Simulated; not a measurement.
# Si2NH10F: results and run times by method

Si2NH10F has 14 atoms, and is taken here as neutral and with spin multiplicity 1. A run at the CCSD(T)/def2-TZVPP level (286 basis functions) took 2.3 min, on 8 threads of an Arm Neoverse V1.

Neighbour distances: Si–Si 2.34 Å, Si–H 1.48 to 1.49 Å, F–H 0.97 Å, N–H 1.01 Å. No bond of normal length joins Si2H6, NH3 and HF, which come within 1.62 Å. The geometry need not be a minimum. Single points, run with an electronic-structure code. Each run used 8 threads of an Arm Neoverse V1.

| Method | Basis | Energy (hartree) | Correlation energy (hartree) | HOMO–LUMO gap (eV) | Wall time | Notes |
| --- | --- | --- | --- | --- | --- | --- |
| BLYP-D4 | def2-TZVPP (286 functions) | −739.65124 | – | – | 1.3 s |  |
| PBE-D4 | def2-TZVPP (286 functions) | −739.21172 | – | – | 1.2 s |  |
| B97M-V | def2-TZVPP (286 functions) | −739.48998 | – | – | 5.5 s |  |
| r²SCAN-D4 | def2-TZVPP (286 functions) | −739.55547 | – | – | 2.6 s |  |
| HF | STO-3G (38 functions) | −728.73078 | – | – | 0.10 s |  |
| B3LYP-D4 | def2-TZVPP (286 functions) | −739.75944 | – | – | 1.7 s |  |
| PBE0-D4 | def2-TZVPP (286 functions) | −739.28013 | – | 8.04 | 1.9 s |  |
| ωB97M-V | def2-TZVPP (286 functions) | −739.55979 | – | – | 5.5 s |  |
| PBE-QIDH | def2-TZVPP (286 functions) | −739.08699 | – | – | 3.5 s | 12 frozen orbitals |
| MP2 | def2-QZVPP (554 functions) | −738.53311 | −0.84155 | – | 15 s | 12 frozen orbitals |
| RPA@PBE | def2-TZVPP (286 functions) | −738.96743 | −1.35847 | – | 3.5 s | 12 frozen orbitals |
| CCSD(T) | def2-TZVPP (286 functions) | −738.53364 | −0.86763 | – | 2.3 min | 12 frozen orbitals |

At the same numerical settings on the same kind of machine, PBE-QIDH/def2-TZVPP took about 2.9 times as long as PBE-D4/def2-TZVPP, RPA@PBE/def2-TZVPP about 2.9 times and CCSD(T)/def2-TZVPP about 110 times. No ratio to PBE-D4/def2-TZVPP is drawn for MP2/def2-QZVPP, since the runs differ in settings.

The CCSD(T)/def2-TZVPP run was launched with `dft run in.yaml --threads 8 --pin off --events-out ev --progress --plain --max-ram 19148MiB`.

Times are wall-clock times, each measured once on a host shared with other jobs, which makes it rough. The program was a development build of December 2026, and later builds may differ in speed. Unless noted, its times include a search for a lower state from other starts. The results hold for the settings shown, and need not be converged.
